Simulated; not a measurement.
# The cost of calculations on SnH2O2Cl

SnH2O2Cl (SMILES O.[O]=[Sn-][Cl]) has 6 atoms, and is taken here with a charge of −1 and with spin multiplicity 1. A run at the r²SCAN-D4/def2-SVPD level (121 basis functions) finished in 2.1 s, on 2 threads of an Arm Neoverse V1. Every run below took under ten seconds.

Neighbour distances: Sn–Cl 2.62 Å, Sn–O 1.86 Å, O–H 0.96 to 1.01 Å. No bond of normal length joins SnOCl and H2O, which come within 1.58 Å. Single points, computed with an electronic-structure code. Each run used 2 threads of an Arm Neoverse V1.

| Method | Basis | Energy (hartree) | Wall time | Notes |
| --- | --- | --- | --- | --- |
| r²SCAN-D4 | def2-SVPD (121 functions) | −826.02745 | 2.1 s | no search from other starts; core potential |
| HF | STO-3G (48 functions) | −6566.59153 | 0.38 s |  |

No cost ratio is given, since the runs differ in settings.

The r²SCAN-D4/def2-SVPD run was launched with `dft run input.yaml --threads 2 --pin off --max-ram 4350MiB --events-out events.jsonl --progress --plain --runs-dir runs`.

Each time is the wall time of a single run on a shared host, where other jobs can slow it. The times of the program are those of a development build of December 2026. Unless noted, its times include a search for a lower state from other starts. Results belong to these settings; their convergence is not shown here.
